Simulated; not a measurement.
# Timings for C3H4CaF2: HF and r²SCAN

C3H4CaF2 has 10 atoms, and is taken here as neutral and with spin multiplicity 1. A run at the r²SCAN-D4/def2-SVP level (114 basis functions) finished in 3.3 s, on 2 threads of an Arm Neoverse V1.

Neighbour distances include: Ca–F 1.86 Å, Ca–C 2.25 to 3.06 Å, C–F 1.38 Å, C–C 1.32 to 1.49 Å. Single points, computed with an electronic-structure code. Each run used 2 threads of an Arm Neoverse V1.

| Method | Basis | Energy (hartree) | Wall time | Notes |
| --- | --- | --- | --- | --- |
| r²SCAN-D4 | def2-SVP (114 functions) | −993.51860 | 3.3 s | no search from other starts |
| HF | STO-3G (42 functions) | −980.39855 | 0.24 s |  |

No ratio is drawn from the two times, since the runs differ in settings.

The r²SCAN-D4/def2-SVP run was launched with `dft run input.yaml --threads 2 --pin off --max-ram 4350MiB --events-out events.jsonl --progress --plain --runs-dir runs`.

Times are wall-clock times, each measured once on a host shared with other jobs, which makes it rough. The program was a development build of December 2026, and later builds may differ in speed. Unless noted, its times include a search for a lower state from other starts. The results hold for the settings shown, and need not be converged.
